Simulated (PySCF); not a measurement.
# Timings for C3H12AsB: BLYP, PBE0 and more

C3H12AsB (SMILES CCC[BH2-][AsH3+]) has 17 atoms, and is taken here as neutral and with spin multiplicity 1. An NMR calculation at the PBE0/6-311G** level (188 basis functions) took 22 s in PySCF, on 1 thread of an Arm Neoverse V1. Every run below took under a minute.

Neighbour distances include: B–As 2.17 Å, C–C 1.52 to 1.53 Å, B–C 1.62 Å, As–H 1.48 to 1.50 Å. NMR calculations, run with PySCF 2.14.0 (with in-house routines). Settings: density fitting. Hardware for each run: 1 thread of an Arm Neoverse V1.
- BLYP (pcSseg-1, 169 functions; also field gradients): 23 s; mean C shielding 151.0 ppm, mean H shielding 29.72 ppm, HOMO–LUMO gap 5.69 eV
- KT3 (pcSseg-1, 169 functions): 29 s; mean C shielding 159.2 ppm, mean H shielding 29.74 ppm, HOMO–LUMO gap 5.79 eV
- PBE0 (6-311G**, 188 functions): 22 s; mean C shielding 166.4 ppm, mean H shielding 29.93 ppm, HOMO–LUMO gap 7.86 eV

No ratio to BLYP/pcSseg-1 is drawn for PBE0/6-311G**, since the runs differ in settings.

Times are wall-clock times, each measured once on a host shared with other jobs, which makes it rough. The results hold for the settings shown, and need not be converged.
